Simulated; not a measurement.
# What PBE and CCSD(T) cost for Si2H3ClF

Si2H3ClF has 7 atoms, and is taken here with a charge of +1 and with spin multiplicity 1. A run at the CCSD(T)/def2-TZVPP level (199 basis functions) took 66 s, on 2 threads of an Arm Neoverse V1. Every run below took under five minutes.

Neighbour distances: Si–Cl 2.22 to 2.24 Å, Si–Si 2.27 Å, Si–F 1.56 Å, Si–H 1.47 Å. Single points, computed with an electronic-structure code. Settings: def2-TZVPP (199 functions). Each one ran with 2 threads of an Arm Neoverse V1.
- PBE-D4: 2.6 s; energy −1140.12218 hartree
- r²SCAN-D4: 5.5 s; energy −1140.57695 hartree
- B3LYP-D4: 3.5 s; energy −1140.76293 hartree
- PBE0-D4: 3.9 s; energy −1140.21288 hartree, HOMO–LUMO gap 7.32 eV
- ωB97M-V: 12 s; energy −1140.60850 hartree
- CCSD(T) (16 frozen orbitals): 66 s; energy −1139.16622 hartree, correlation energy −0.72410 hartree

On like hardware and at like settings, r²SCAN-D4 took about 2.2 times as long as PBE-D4, ωB97M-V about 4.5 times and CCSD(T) about 26 times.

The CCSD(T) run was launched with `dft run in.yaml --threads 2 --pin off --events-out ev --progress --plain --max-ram 4352MiB`.

Times are wall-clock times, each measured once on a shared host, where other jobs can slow it. The program was a development build of December 2026, and later builds may differ in speed. Unless noted, its times include a search for a lower state from other starts. The results hold for the settings shown, and need not be converged.
